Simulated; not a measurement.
# Au3 at 8 levels of theory: results, times and hardware

Au3 has 3 atoms, and is taken here as neutral and with spin multiplicity 2. A run at the CCSD(T)/def2-TZVP level (120 basis functions) took 34 s, on 4 threads of an Arm Neoverse V2, building on an earlier run. Every run below took under a minute.

Neighbour distances: Au–Au 2.57 Å. Single points, computed with an electronic-structure code. Settings: def2-TZVP (120 functions); unrestricted; no search from other starts; core potential; started from an earlier run. Each one ran with 4 threads of an Arm Neoverse V2.

| Method | Energy (hartree) | Correlation energy (hartree) | Wall time | Notes |
| --- | --- | --- | --- | --- |
| LDA | −406.65734 | – | 0.95 s |  |
| PBE-D4 | −407.36991 | – | 2.0 s |  |
| r²SCAN-D4 | −407.40952 | – | 4.8 s |  |
| B3LYP-D4 | −407.39346 | – | 3.2 s |  |
| BHLYP-D4 | −406.82430 | – | 3.7 s |  |
| CAM-B3LYP-D4 | −407.08593 | – | 3.7 s |  |
| RPA@PBE | −405.94130 | −1.61761 | 4.3 s | no frozen orbitals |
| CCSD(T) | −405.59811 | −1.19796 | 34 s | no frozen orbitals |

No ratio to PBE-D4 is drawn for the higher levels, because of different settings or a start from an earlier run.

The CCSD(T) run was launched with `dft run in.yaml --threads 4 --pin off --events-out ev --progress --plain --max-ram 3916MiB`.

Each time is the wall time of a single run on a shared host, where other jobs can slow it. The times of the program are those of a development build of December 2026. The results hold for the settings shown, and need not be converged.
